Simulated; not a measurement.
# Timings for BSiH5O2Cl2: PBE and r²SCAN

BSiH5O2Cl2 has 11 atoms, and is taken here as neutral and with spin multiplicity 1. A geometry optimisation at the r²SCAN/6-31G* level (112 basis functions) needed 33 s, on 4 threads of an Arm Neoverse V2. Every run below took under a minute.

Neighbour distances at the start include: B–Cl 1.75 to 1.84 Å, Si–O 1.68 Å, B–O 1.34 Å, Si–H 1.49 to 1.50 Å. No bond of normal length joins BHOCl2 and SiH4O, which come within 2.58 Å. Geometry optimisation, computed with an electronic-structure code. Settings: 6-31G* (112 functions). r²SCAN took 33 s on 4 threads of an Arm Neoverse V2. Result: energy −1388.12168 hartree, dipole 2.26 D.

Neighbour distances at the start include: B–Cl 1.77 to 1.78 Å, Si–O 1.72 Å, B–O 1.39 Å, Si–H 1.50 to 1.51 Å. No bond of normal length joins BHOCl2 and SiH4O, which come within 2.21 Å. Geometry optimisation, run with an electronic-structure code. Settings: cc-pVDZ (121 functions). PBE-D4 took 49 s on 4 threads of an Arm Neoverse V2. Result: energy −1387.64938 hartree, dipole 1.66 D.

The r²SCAN/6-31G* run was launched with `dft run input.yaml --threads 4 --pin off --max-ram 5120MiB --backend cpu --events-out ev --progress --plain --runs-dir out`.

Each time is the wall time of a single run on a host shared with other jobs, which makes it rough. The program was a development build of December 2026, and later builds may differ in speed. Unless noted, its times include a search for a lower state from other starts. The results hold for the settings shown, and need not be converged.
